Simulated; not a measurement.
Si16C15Cl at 3 levels of theory: results, times and hardware

The system is a supercell of composition Si16C15Cl with a charge of −2 per cell. A run at the HSE06 level (32 atoms, 1×1×1 shifted k mesh) took 28 s, on 8 threads of an Intel Xeon Platinum 8488C (Sapphire Rapids), building on an earlier run.

Cell: 32 atoms, edges of 6.188, 6.188 and 10.129 Å, angles of 90°, 90° and 120°, 10.50 Å³ per atom. Single points with forces, run with an electronic-structure code. Settings: a 1×1×1 shifted k mesh; spin-polarised; total moment held. Each one ran with 8 threads of an Intel Xeon Platinum 8488C (Sapphire Rapids).

Method  Basis                         Gap (eV)  Largest force (eV/Å)  Net moment (μB)  Wall time  Notes
PBE     PAW (an earlier set), 550 eV  0.25      0.027                 1.00             4.0 s
r²SCAN  PAW (an earlier set), 500 eV  0.33      0.220                 1.00             7.6 s
HSE06   PAW (an earlier set), 420 eV  –         0.152                 –                28 s       started from an earlier run; also populations, field gradients and analysis of states

No ratio to PBE is drawn for r²SCAN or HSE06, since the runs differ in settings. At one k point in this cell, the results of HSE06 may be off.

The HSE06 run was launched with:
    dft run input.yaml --threads 8 --pin off --max-ram 18841MiB --backend cpu --events-out ev --progress --plain --runs-dir out

Each time is the wall time of a single run on a shared host, where other jobs can slow it. The program was a development build of December 2026, and later builds may differ in speed. With spin, its times can include a search for a lower state. Gaps lie between the cell's highest filled and lowest empty level on the k mesh. The 1×1×1 mesh is coarse, and a denser one would cost more. The results hold for the settings shown, and need not be converged.
